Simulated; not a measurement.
# What BLYP and CCSD(T) cost for AlSiH4OCl

AlSiH4OCl (SMILES O[SiH2][AlH][Cl]) has 8 atoms, and is taken here as neutral and with spin multiplicity 1. A run at the CCSD(T)/def2-TZVPP level (213 basis functions) needed 75 s, on 2 threads of an Arm Neoverse V1.

Neighbour distances include: Al–Cl 2.12 Å, Al–Si 2.46 Å, Si–O 1.66 Å, Si–H 1.49 Å. Single points, run with an electronic-structure code. Hardware for each run: 2 threads of an Arm Neoverse V1.

| Method | Basis | Energy (hartree) | Correlation energy (hartree) | HOMO–LUMO gap (eV) | Dipole (D) | Wall time | Notes |
| --- | --- | --- | --- | --- | --- | --- | --- |
| BLYP-D4 | def2-TZVPP (213 functions) | −1069.91081 | – | 3.69 | – | 2.7 s |  |
| revPBE-D4 | def2-TZVPP (213 functions) | −1069.70703 | – | 3.73 | – | 2.7 s |  |
| B97M-V | def2-TZVPP (213 functions) | −1069.64541 | – | 4.05 | – | 12 s |  |
| r²SCAN-D4 | def2-TZVPP (213 functions) | −1069.79722 | – | 4.14 | 1.05 | 6.5 s | also forces |
| CAM-B3LYP-D4 | def2-TZVPP (213 functions) | −1069.92459 | – | 7.80 | – | 4.5 s |  |
| HSE06-D4 | def2-TZVPP (213 functions) | −1069.42778 | – | 4.78 | – | 4.3 s |  |
| PBE0-D4 | def2-TZVPP (213 functions) | −1069.45204 | – | 5.54 | – | 4.0 s |  |
| B2PLYP | def2-TZVPP (213 functions) | −1069.50085 | – | – | – | 7.0 s | 16 frozen orbitals |
| MP2 | def2-QZVPP (387 functions) | −1068.43293 | −0.68179 | – | – | 21 s | 16 frozen orbitals |
| RPA@PBE | def2-TZVPP (213 functions) | −1068.73285 | −1.06981 | – | – | 7.0 s | 16 frozen orbitals |
| CCSD(T) | def2-TZVPP (213 functions) | −1068.41676 | −0.69827 | – | – | 75 s | 16 frozen orbitals |

At the same numerical settings on the same kind of machine, B2PLYP/def2-TZVPP took about 2.6 times as long as BLYP-D4/def2-TZVPP, RPA@PBE/def2-TZVPP about 2.6 times and CCSD(T)/def2-TZVPP about 28 times. No ratio to BLYP-D4/def2-TZVPP is drawn for r²SCAN-D4/def2-TZVPP or MP2/def2-QZVPP, since the runs differ in settings.

The CCSD(T)/def2-TZVPP run was launched with `dft run in.yaml --threads 2 --pin off --events-out ev --progress --plain --max-ram 4352MiB`.

Each time is the wall time of a single run on a host shared with other jobs, which makes it rough. The program was a development build of December 2026, and later builds may differ in speed. Unless noted, its times include a search for a lower state from other starts. The results hold for the settings shown, and need not be converged.
